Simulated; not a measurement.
CH3FMgO: results and run times by method

CH3FMgO (SMILES [F][Mg-]1[CH2][OH+]1) has 7 atoms, and is taken here as neutral and with spin multiplicity 1. A run at the CCSD(T)/def2-TZVP level (143 basis functions) took 77 s, on 1 thread of an AMD EPYC (Zen 3). Every run below took under five minutes.

Neighbour distances include: Mg–F 1.77 Å, Mg–O 2.03 Å, Mg–C 2.07 Å, C–O 1.49 Å. Single points, run with an electronic-structure code. Each one ran with 1 thread of an AMD EPYC (Zen 3).

Method   Basis                       Energy (hartree)  Correlation energy (hartree)  HOMO–LUMO gap (eV)  Dipole (D)  Wall time  Notes
PBE0     def2-TZVPD (179 functions)  −414.86338        –                             5.99                3.83        6.6 s      also forces
CCSD(T)  def2-TZVP (143 functions)   −414.56400        −0.90751                      –                   –           77 s       4 frozen orbitals

No ratio is drawn from the two times, since the runs differ in settings.

Another geometry was used too. Neighbour distances include: Mg–F 1.70 Å, Mg–O 2.16 Å, Mg–C 2.03 Å, C–O 1.43 Å. Single point, run with an electronic-structure code. Settings: def2-SVP (75 functions); no search from other starts. r²SCAN-D4 took 4.5 s on 1 thread of an AMD EPYC (Zen 3). Result: energy −414.70618 hartree.

The CCSD(T)/def2-TZVP run was launched with:
    dft run input.yaml --threads 1 --pin off --max-ram 2610MiB --events-out events.jsonl --progress --plain --runs-dir runs

Each time is the wall time of a single run on a shared host, where other jobs can slow it. The times of the program are those of a development build of December 2026. Unless noted, its times include a search for a lower state from other starts. The results hold for the settings shown, and need not be converged.
